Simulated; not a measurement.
# The cost of calculations on SrC6

The system is a crystal of composition SrC6. A run at the r²SCAN level (7 atoms, 12×12×8 k mesh) took 80 s, on 1 thread of an Intel Xeon 6975P-C (Granite Rapids). Every run below took under five minutes.

Cell: 7 atoms, space group P6/mmm, edges of 4.329, 4.329 and 5.073 Å, angles of 90°, 90° and 120°, 11.76 Å³ per atom. Single points with forces and stress, computed with an electronic-structure code. Settings: no spin polarisation. Hardware for each run: 1 thread of an Intel Xeon 6975P-C (Granite Rapids).

| Method | Basis | k mesh | Gap (eV) | Pressure (GPa) | Largest force (eV/Å) | Wall time | Notes |
| --- | --- | --- | --- | --- | --- | --- | --- |
| PBE | PAW, 420 eV | 6×6×4 | none | 0.3 | 0.058 | 1.5 s |  |
| PBEsol | PAW, 420 eV | 12×12×8 | none | −3.0 | 0.023 | 47 s | also bands on a path, DOS, Bader charges, populations and fields on a grid |
| r²SCAN | PAW, 500 eV | 12×12×8 | none | −2.3 | 0.015 | 80 s | also bands on a path, DOS, Bader charges, populations and fields on a grid |

No ratio to PBE is drawn for r²SCAN, since the runs differ in settings.

The r²SCAN run was launched with `dft run input.yaml --threads 1 --pin off --max-ram 2048MiB --backend cpu --events-out ev --progress --plain --runs-dir out`.

Each time is the wall time of a single run on a shared host, where other jobs can slow it. The times of the program are those of a development build of December 2026. Results belong to these settings; their convergence is not shown here.
